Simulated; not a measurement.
# C2H7FInN: results and run times by method

C2H7FInN (SMILES [CH3][In]([NH2])[CH2]F) has 12 atoms, and is taken here as neutral and with spin multiplicity 1. A run at the CCSD(T)/def2-TZVPP level (272 basis functions) needed 14 min, on 4 threads of an AMD EPYC.

Neighbour distances include: In–N 2.02 Å, In–C 2.14 to 2.18 Å, C–F 1.39 Å, N–H 1.01 Å. Single points, computed with an electronic-structure code. Settings: core potential. Hardware for each run: 4 threads of an AMD EPYC.

| Method | Basis | Energy (hartree) | Correlation energy (hartree) | HOMO–LUMO gap (eV) | Dipole (D) | Wall time | Notes |
| --- | --- | --- | --- | --- | --- | --- | --- |
| PBE-D4 | def2-TZVPP (272 functions) | −424.97376 | – | 4.21 | 1.55 | 12 s | also forces |
| r²SCAN-D4 | def2-TZVPP (272 functions) | −425.18855 | – | 4.73 | 1.55 | 16 s | also forces |
| PBE0-D4 | def2-TZVPP (272 functions) | −424.98582 | – | 6.24 | – | 12 s |  |
| ωB97M-V | def2-TZVPP (272 functions) | −425.09134 | – | 9.97 | 1.57 | 44 s | also forces |
| ωB97X-V | def2-TZVPP (272 functions) | −425.14474 | – | 10.41 | – | 26 s |  |
| B2PLYP | def2-TZVPP (272 functions) | −424.85219 | – | – | – | 31 s | 8 frozen orbitals |
| MP2 | def2-QZVPP (520 functions) | −424.36080 | −1.36436 | – | – | 84 s | 8 frozen orbitals |
| CCSD(T) | def2-TZVPP (272 functions) | −424.16257 | −1.17882 | – | – | 14 min | 8 frozen orbitals |

At the same numerical settings on the same kind of machine, r²SCAN-D4/def2-TZVPP took about 1.4 times as long as PBE-D4/def2-TZVPP, and ωB97M-V/def2-TZVPP about 3.8 times. No ratio to PBE-D4/def2-TZVPP is drawn for the other higher levels, since the runs differ in settings.

The CCSD(T)/def2-TZVPP run was launched with `dft run in.yaml --threads 4 --pin off --events-out ev --progress --plain --max-ram 10444MiB`.

Each time is the wall time of a single run on a host shared with other jobs, which makes it rough. The program was a development build of December 2026, and later builds may differ in speed. Unless noted, its times include a search for a lower state from other starts. The results hold for the settings shown, and need not be converged.
